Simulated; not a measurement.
The cost of calculations on CH3F3GeSi

CH3F3GeSi has 9 atoms, and is taken here as neutral and with spin multiplicity 1. A run at the CCSD(T)/def2-SVP level (121 basis functions) finished in 20 s, on 2 threads of an Intel Xeon 6975P-C (Granite Rapids). Every run below took under a minute.

Neighbour distances include: Ge–F 1.78 Å, Ge–C 2.03 Å, Si–F 1.62 to 1.64 Å, Si–C 1.85 Å. Single points, computed with an electronic-structure code. Each one ran with 2 threads of an Intel Xeon 6975P-C (Granite Rapids).

Method   Basis                       Energy (hartree)  Correlation energy (hartree)  HOMO–LUMO gap (eV)  Dipole (D)  Wall time  Notes
PBE0     def2-SVPD (175 functions)   −2704.79261       –                             4.79                2.62        6.0 s      also forces
MP2      def2-TZVPP (256 functions)  −2703.83877       −1.26721                      –                   –           7.2 s      18 frozen orbitals
CCSD(T)  def2-SVP (121 functions)    −2702.80758       −1.04388                      –                   –           20 s       18 frozen orbitals

No ratio to PBE0/def2-SVPD is drawn for MP2/def2-TZVPP or CCSD(T)/def2-SVP, since the runs differ in settings.

Another geometry was used too. Neighbour distances include: Ge–F 1.83 Å, Ge–C 2.07 Å, Si–F 1.60 to 1.62 Å, Si–C 1.88 Å. Single point, computed with an electronic-structure code. Settings: def2-SVP (121 functions); no search from other starts. r²SCAN-D4 took 1.6 s on 2 threads of an Intel Xeon 6975P-C (Granite Rapids). Result: energy −2705.29096 hartree, HOMO–LUMO gap 3.21 eV.

The CCSD(T)/def2-SVP run was launched with:
    dft run input.yaml --threads 2 --pin off --max-ram 4350MiB --events-out events.jsonl --progress --plain --runs-dir runs

Times are wall-clock times, each measured once on a host shared with other jobs, which makes it rough. The program was a development build of December 2026, and later builds may differ in speed. Unless noted, its times include a search for a lower state from other starts. Results belong to these settings; their convergence is not shown here.
